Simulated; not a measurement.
# Zn7O: results and run times by method

The system is a crystal of composition Zn7O. A run at the r²SCAN level (8 atoms, 12×12×2 k mesh) took 68 s, on 1 thread of an AMD EPYC (Zen 3).

Cell: 8 atoms, space group P3m1, edges of 2.993, 2.993 and 15.318 Å, angles of 90°, 90° and 120°, 14.85 Å³ per atom. Single points with forces and stress, run with an electronic-structure code. Settings: a 12×12×2 k mesh; no spin polarisation. Each run used 1 thread of an AMD EPYC (Zen 3).
- PBE (plane waves to 420 eV with PAW): 49 s; no gap, pressure 0.0 GPa, largest force 0.015 eV/Å
- r²SCAN (plane waves to 500 eV with PAW): 68 s; no gap, pressure −4.3 GPa, largest force 0.282 eV/Å

No cost ratio is given, since the runs differ in settings.

The r²SCAN run was launched with `dft run input.yaml --threads 1 --pin off --max-ram 2560MiB --backend cpu --events-out ev --progress --plain --runs-dir out`.

Times are wall-clock times, each measured once on a host shared with other jobs, which makes it rough. The times of the program are those of a development build of December 2026. Results belong to these settings; their convergence is not shown here.
